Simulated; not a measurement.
# The cost of calculations on C2H7ClGe

C2H7ClGe (SMILES C[Cl+][GeH-][CH3]) has 11 atoms, and is taken here as neutral and with spin multiplicity 1. A run at the r²SCAN-D4/def2-SVP level (113 basis functions) finished in 2.3 s, on 2 threads of an Arm Neoverse V2. Every run below took under ten seconds.

Neighbour distances include: Ge–Cl 2.59 Å, Ge–C 2.04 Å, C–Cl 1.77 Å, Ge–H 1.64 Å. Single points, computed with an electronic-structure code. Each one ran with 2 threads of an Arm Neoverse V2.
- r²SCAN-D4 (def2-SVP, 113 functions; no search from other starts): 2.3 s; energy −2617.02978 hartree
- HF (STO-3G, 44 functions): 0.22 s; energy −2585.14339 hartree

No ratio is drawn from the two times, since the runs differ in settings.

The r²SCAN-D4/def2-SVP run was launched with `dft run input.yaml --threads 2 --pin off --max-ram 4350MiB --events-out events.jsonl --progress --plain --runs-dir runs`.

Times are wall-clock times, each measured once on a host shared with other jobs, which makes it rough. The program was a development build of December 2026, and later builds may differ in speed. Unless noted, its times include a search for a lower state from other starts. Results belong to these settings; their convergence is not shown here.
